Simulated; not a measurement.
# CsIn3 at 3 levels of theory: results, times and hardware

The system is a crystal of composition CsIn3. A run at the PBE0 level (12 atoms, 4×4×4 k mesh) needed 5.3 min, on 4 threads of an Intel Xeon 6975P-C (Granite Rapids). Every run below took under ten minutes.

Starting cell: 12 atoms, space group I-4m2, edges of 9.768 Å, angles of 137.7°, 137.7° and 61.3°, 34.77 Å³ per atom. Relaxations of cell and atoms, computed with an electronic-structure code. Settings: no spin polarisation. Each run used 4 threads of an Intel Xeon 6975P-C (Granite Rapids).
- PBE (plane waves to 420 eV with PAW; 8×8×8 mesh): 4.7 min; relaxed volume 37.53 Å³/atom, no gap
- r²SCAN (plane waves to 500 eV with PAW (an earlier set); 6×6×6 mesh): 2.9 min; relaxed volume 35.81 Å³/atom, gap 0.37 eV

No ratio is drawn from the two times, since the runs differ in settings.

Another cell: 12 atoms, space group I-4m2, edges of 9.848 Å, angles of 137.6°, 137.6° and 61.5°, 35.81 Å³ per atom. Single point with forces, stress, DOS, Bader charges, populations and fields on a grid, run with an electronic-structure code. Settings: plane waves to 420 eV with PAW (an earlier set); a 4×4×4 k mesh; no spin polarisation. PBE0 took 5.3 min on 4 threads of an Intel Xeon 6975P-C (Granite Rapids). Result: gap 1.05 eV, pressure 0.0 GPa, largest force 0.061 eV/Å.

The PBE0 run was launched with `dft run input.yaml --threads 4 --pin off --max-ram 10240MiB --backend cpu --events-out ev --progress --plain --runs-dir out`.

Times are wall-clock times, each measured once on a shared host, where other jobs can slow it. The program was a development build of December 2026, and later builds may differ in speed. Gaps are read on the k mesh, which can miss the band edges. The results hold for the settings shown, and need not be converged.
